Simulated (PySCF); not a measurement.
# The cost of calculations on C5H11BF2O

C5H11BF2O (SMILES CBOC(C)(C)C(F)F) has 20 atoms, and is taken here as neutral and with spin multiplicity 1. An NMR calculation at the PBE0/6-31G* level (148 basis functions) finished in 22 s in PySCF, on 1 thread of an Arm Neoverse V2. Every run below took under a minute.

Neighbour distances include: C–F 1.35 to 1.36 Å, C–O 1.42 Å, B–O 1.34 Å, C–C 1.53 to 1.54 Å. NMR calculations, computed with PySCF 2.14.0 (with in-house routines). Settings: density fitting. Each one ran with 1 thread of an Arm Neoverse V2.

| Method | Basis | Mean C shielding (ppm) | Mean H shielding (ppm) | HOMO–LUMO gap (eV) | Wall time |
| --- | --- | --- | --- | --- | --- |
| PBE | def2-SVP (181 functions) | 140.7 | 29.79 | 5.96 | 35 s |
| PBE0 | 6-31G* (148 functions) | 147.0 | 30.43 | 8.63 | 22 s |

No cost ratio is given, since the runs differ in settings.

Each time is the wall time of a single run on a shared host, where other jobs can slow it. Results belong to these settings; their convergence is not shown here.
